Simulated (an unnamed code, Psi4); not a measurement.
# The cost of calculations on GeI2F2

GeI2F2 (SMILES [F][Ge]([F])([I])[I]) has 5 atoms, and is taken here as neutral and with spin multiplicity 1. A run at the CCSD(T)/def2-TZVPP level (210 basis functions) needed 4.5 min in the unnamed code, on 4 threads of an AMD EPYC 7R43 (Zen 3).

Neighbour distances: Ge–I 2.47 Å, Ge–F 1.72 Å. Single points, computed with the unnamed code. Settings: core potential. Hardware for each run: 4 threads of an AMD EPYC 7R43 (Zen 3).

| Method | Basis | Energy (hartree) | Correlation energy (hartree) | HOMO–LUMO gap (eV) | Dipole (D) | Wall time | Notes |
| --- | --- | --- | --- | --- | --- | --- | --- |
| BLYP-D4 | def2-TZVPP (210 functions) | −2872.31022 | – | 3.44 | – | 2.0 s |  |
| revPBE-D4 | def2-TZVPP (210 functions) | −2872.22500 | – | 3.62 | – | 2.2 s |  |
| B97M-V | def2-TZVPP (210 functions) | −2871.86900 | – | 4.21 | – | 8.0 s |  |
| r²SCAN-D4 | def2-TZVPP (210 functions) | −2872.51045 | – | 4.05 | 2.09 | 4.9 s | also forces |
| HSE06-D4 | def2-TZVPP (210 functions) | −2871.93461 | – | 4.79 | – | 3.8 s |  |
| PBE0-D4 | def2-TZVPP (210 functions) | −2871.94462 | – | 5.55 | – | 3.7 s |  |
| r²SCANh-D4 | def2-TZVPP (210 functions) | −2872.47029 | – | 4.76 | – | 5.5 s |  |
| PBE-QIDH | def2-TZVPP (210 functions) | −2871.28628 | – | – | – | 7.5 s | 19 frozen orbitals |
| MP2 | def2-QZVPP (367 functions) | −2870.26187 | −2.38295 | – | – | 17 s | 19 frozen orbitals |
| RPA@PBE | def2-TZVPP (210 functions) | −2870.04524 | −2.30238 | – | – | 5.5 s | 19 frozen orbitals |
| CCSD(T) | def2-TZVPP (210 functions) | −2869.53106 | −1.70658 | – | – | 4.5 min | 19 frozen orbitals |

At the same numerical settings on the same kind of machine, PBE-QIDH/def2-TZVPP took about 3.7 times as long as BLYP-D4/def2-TZVPP, RPA@PBE/def2-TZVPP about 2.7 times and CCSD(T)/def2-TZVPP about 130 times. No ratio to BLYP-D4/def2-TZVPP is drawn for r²SCAN-D4/def2-TZVPP or MP2/def2-QZVPP, since the runs differ in settings.

Neighbour distances: Ge–I 2.47 Å, Ge–F 1.72 Å. Single points, computed with Psi4 1.11. Settings: density fitting; core potential.

| Method | Basis | Energy (hartree) | Correlation energy (hartree) | HOMO–LUMO gap (eV) | Dipole (D) | Notes |
| --- | --- | --- | --- | --- | --- | --- |
| PBE-D4 | def2-TZVPP (210 functions) | −2871.84548 | – | 3.57 | 2.04 |  |
| r²SCAN-D4 | def2-TZVPP (210 functions) | −2872.50987 | – | 4.05 | 2.08 |  |
| ωB97M-V | def2-TZVPP (210 functions) | −2872.16993 | – | 9.55 | 2.16 |  |
| MP2 | def2-QZVPP (367 functions) | −2870.26127 | −2.38247 | – | – | 19 frozen orbitals; density fitting for correlation |

No ratio to PBE-D4/def2-TZVPP is drawn for r²SCAN-D4/def2-TZVPP, ωB97M-V/def2-TZVPP or MP2/def2-QZVPP, since the runs differ in hardware or settings.

The CCSD(T)/def2-TZVPP run was launched with `dft run in.yaml --threads 4 --pin off --events-out ev --progress --plain --max-ram 10444MiB`.

Each time is the wall time of a single run on a host shared with other jobs, which makes it rough. The times of the unnamed code are those of a development build of December 2026. Unless noted, its times include a search for a lower state from other starts. The results hold for the settings shown, and need not be converged.
